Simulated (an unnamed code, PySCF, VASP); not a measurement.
# What PBE cost for F2

The system is F2 in a periodic box.

Cell: 2 atoms, edges of 11.851, 12.351 and 12.851 Å, angles of 90°. Single points, computed with the unnamed code. Settings: a 1×1×1 k mesh; no spin polarisation. Hardware for each run: one NVIDIA H100 GPU and 2 threads of an AMD EPYC 7R13 (Zen 3).

| Method | Basis | Gap (eV) | Largest force (eV/Å) | Wall time | Notes |
| --- | --- | --- | --- | --- | --- |
| LDA | PAW, 420 eV | 3.39 | 1.103 | 2.4 s | also forces |
| PBE | PAW, 420 eV | 3.60 | 0.008 | 2.2 s | also forces |
| r²SCAN | PAW, 500 eV | 4.52 | 0.676 | 2.3 s | also forces |
| HSE06-D3(BJ) | PAW, 420 eV | 6.94 | – | 2.9 s |  |

No ratio to PBE is drawn for r²SCAN or HSE06-D3(BJ), since the runs differ in settings. From PBE to HSE06-D3(BJ) the gap goes from 3.60 to 6.94 eV.

Another structure of this composition: 2 atoms, edges of 11.000, 10.000 and 10.000 Å, angles of 90°. Single points, computed with PySCF 2.14.0. Settings: Gaussian basis 6-31g* (all-electron); a 1×1×1 k mesh; no spin polarisation; integrals read from an earlier run. Each one ran with 2 threads of an Intel Xeon at 2.5 GHz (Skylake/Cascade Lake).

| Method | Gap (eV) | Correlation energy (eV/atom) | Notes |
| --- | --- | --- | --- |
| RPA@PBE | – | −7.006 | 2 frozen bands |
| G₀W₀@PBE0 | 16.83 | – | 2 frozen bands |

The 16.83 eV of G₀W₀@PBE0 is a quasiparticle gap; its starting point has 8.44 eV.

Another structure of this composition, at the start: 2 atoms, edges of 12.000, 12.500 and 13.000 Å, angles of 90°. Relaxations of the atoms, run with VASP 6.6.1. Settings: plane waves to 520 eV with PAW (F); a 1×1×1 k mesh; no spin polarisation.

| Method | Gap (eV) | Hardware |
| --- | --- | --- |
| PBE | 3.41 | 1 MPI rank, AMD EPYC (Zen 5) |
| r²SCAN | 4.48 | 1 MPI rank, AMD EPYC 7R13 (Zen 3) |

The gap is 1.07 eV wider with r²SCAN than with PBE.

Starting cell: 2 atoms, edges of 12.000, 12.500 and 13.000 Å, angles of 90°. Its atoms' positions may differ from those above. Relaxation of the atoms, run with the unnamed code. Settings: plane waves to 420 eV with PAW (an earlier set); a 1×1×1 k mesh; no spin polarisation. B3LYP took 9.5 s on one NVIDIA H100 GPU and 2 threads of an AMD EPYC 7R13 (Zen 3). Result: gap 7.22 eV.

The G₀W₀@PBE0 run was launched with `OMP_NUM_THREADS=2 python -u run.py > log`.

Each time is the wall time of a single run on a host shared with other jobs, which makes it rough. Other jobs may have used the GPU too. The times of the unnamed code are those of a development build of December 2026. Gaps lie between the cell's highest filled and lowest empty level on the k mesh. The results hold for the settings shown, and need not be converged.
